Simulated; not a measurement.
What BLYP and CCSD(T) cost for BSnH5SeO

BSnH5SeO (SMILES O[B]([SeH])[SnH3]) has 9 atoms, and is taken here as neutral and with spin multiplicity 1. A run at the CCSD(T)/def2-TZVPP level (230 basis functions) finished in 4.1 min, on 4 threads of an Arm Neoverse V1.

Neighbour distances include: B–Sn 2.27 Å, B–Se 1.94 Å, B–O 1.35 Å, Sn–H 1.71 to 1.72 Å. Single points, computed with an electronic-structure code. Settings: core potential. Each one ran with 4 threads of an Arm Neoverse V1.

Method     Basis                       Energy (hartree)  Correlation energy (hartree)  HOMO–LUMO gap (eV)  Dipole (D)  Wall time  Notes
BLYP-D4    def2-TZVPP (230 functions)  −2718.98507       –                             4.46                –           2.5 s
revPBE-D4  def2-TZVPP (230 functions)  −2718.85564       –                             4.50                –           2.1 s
B97M-V     def2-TZVPP (230 functions)  −2718.57846       –                             4.99                –           11 s
r²SCAN-D4  def2-TZVPP (230 functions)  −2719.03920       –                             4.95                1.55        5.0 s      also forces
BHLYP-D4   def2-TZVPP (230 functions)  −2718.89621       –                             8.33                –           3.8 s
HSE06-D4   def2-TZVPP (230 functions)  −2718.62762       –                             5.65                –           3.7 s
PBE0-D4    def2-TZVPP (230 functions)  −2718.63229       –                             6.42                –           3.3 s
PBE-QIDH   def2-TZVPP (230 functions)  −2718.09924       –                             –                   –           6.5 s      15 frozen orbitals
MP2        def2-QZVPP (435 functions)  −2717.28854       −1.49517                      –                   –           24 s       15 frozen orbitals
RPA@PBE    def2-TZVPP (230 functions)  −2717.14397       −1.46767                      –                   –           6.0 s      15 frozen orbitals
CCSD(T)    def2-TZVPP (230 functions)  −2716.75056       −1.01075                      –                   –           4.1 min    15 frozen orbitals

At the same numerical settings on the same kind of machine, PBE-QIDH/def2-TZVPP took about 2.6 times as long as BLYP-D4/def2-TZVPP, RPA@PBE/def2-TZVPP about 2.4 times and CCSD(T)/def2-TZVPP about 100 times. No ratio to BLYP-D4/def2-TZVPP is drawn for r²SCAN-D4/def2-TZVPP or MP2/def2-QZVPP, since the runs differ in settings.

The CCSD(T)/def2-TZVPP run was launched with:
    dft run in.yaml --threads 4 --pin off --events-out ev --progress --plain --max-ram 10444MiB

Times are wall-clock times, each measured once on a shared host, where other jobs can slow it. The program was a development build of December 2026, and later builds may differ in speed. Unless noted, its times include a search for a lower state from other starts. Results belong to these settings; their convergence is not shown here.
